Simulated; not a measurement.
# How long does HSE06 take for Cu4In4Se5S3?

The system is a periodic cell of composition Cu4In4Se5S3. A run at the HSE06 level (64 atoms, 1×1×1 k mesh) needed 38 s, on one NVIDIA GB200 GPU and 8 threads of an Arm Neoverse V2. Every run below took under a minute.

Cell: 64 atoms, space group P1, edges of 11.313, 11.309 and 11.385 Å, angles of 90°, 22.76 Å³ per atom. Single points with forces, populations and analysis of states, run with an electronic-structure code. Settings: a 1×1×1 k mesh; no spin polarisation. Each run used one NVIDIA GB200 GPU and 8 threads of an Arm Neoverse V2.

| Method | Basis | Gap (eV) | Largest force (eV/Å) | Wall time |
| --- | --- | --- | --- | --- |
| r²SCAN | PAW, 500 eV | 0.16 | 0.365 | 5.6 s |
| HSE06 | PAW, 420 eV | 0.93 | 0.765 | 38 s |

No cost ratio is given, since the runs differ in settings.

The HSE06 run was launched with `dft run in.yaml --threads 8 --pin off --max-ram 118750MiB --runs-dir r --events-out ev --progress --plain --backend cuda --devices 0, --max-vram 170GiB`.

Each time is the wall time of a single run on a host shared with other jobs, which makes it rough. Other jobs may have used the GPU too. The program was a development build of December 2026, and later builds may differ in speed. Gaps are read on the k mesh, which can miss the band edges. Results belong to these settings; their convergence is not shown here.
